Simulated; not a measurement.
# How long does CCSD(T) take for CH3OS?

CH3OS has 6 atoms, and is taken here as neutral and with spin multiplicity 2. A run at the CCSD(T)/def2-TZVPP level (146 basis functions) needed 68 s, on 2 threads of an Arm Neoverse V1. Every run below took under five minutes.

Neighbour distances include: S–O 1.70 Å, C–S 1.61 Å, S–H 1.35 Å, O–H 0.97 Å. Single points, run with an electronic-structure code. Settings: def2-TZVPP (146 functions); unrestricted. Each run used 2 threads of an Arm Neoverse V1.
- PBE-D4: 2.2 s; energy −512.93872 hartree
- r²SCAN-D4: 4.9 s; energy −513.14810 hartree
- B3LYP-D4: 2.9 s; energy −513.25446 hartree
- PBE0-D4: 3.0 s; energy −512.96438 hartree
- ωB97M-V: 10 s; energy −513.15636 hartree
- CCSD(T) (7 frozen orbitals): 68 s; energy −512.53426 hartree, correlation energy −0.63369 hartree

No ratio to PBE-D4 is drawn for the higher levels, because of different settings or searches for a lower state.

The CCSD(T) run was launched with `dft run in.yaml --threads 2 --pin off --events-out ev --progress --plain --max-ram 4352MiB`.

Times are wall-clock times, each measured once on a host shared with other jobs, which makes it rough. The program was a development build of December 2026, and later builds may differ in speed. Unless noted, its times include a search for a lower state from other starts. The results hold for the settings shown, and need not be converged.
